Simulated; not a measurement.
# How long does r²SCAN take for Mg3CoPS3?

The system is a crystal of composition Mg3CoPS3. A run at the r²SCAN level (8 atoms, 6×6×6 k mesh) took 6.2 min, on 1 thread of an Intel Xeon 6975P-C (Granite Rapids).

Cell: 8 atoms, space group P4/mmm, edges of 5.213, 5.213 and 5.001 Å, angles of 90°, 16.99 Å³ per atom. Single points with forces, stress and populations, computed with an electronic-structure code. Settings: a 6×6×6 k mesh; spin-polarised. Each run used 1 thread of an Intel Xeon 6975P-C (Granite Rapids).
- PBE (plane waves to 420 eV with PAW; also bands on a path, DOS, Bader charges and fields on a grid): 2.2 min; no gap, pressure 0.0 GPa, net moment 2.01 μB
- r²SCAN (plane waves to 500 eV with PAW): 6.2 min; no gap, pressure 0.5 GPa, net moment 2.74 μB

No ratio is drawn from the two times, since the runs differ in settings.

The r²SCAN run was launched with `dft run input.yaml --threads 1 --pin off --max-ram 2560MiB --backend cpu --events-out ev --progress --plain --runs-dir out`.

Times are wall-clock times, each measured once on a shared host, where other jobs can slow it. The program was a development build of December 2026, and later builds may differ in speed. With spin, its times can include a search for a lower state. Some runs may not have reached the lowest state. Results belong to these settings; their convergence is not shown here.
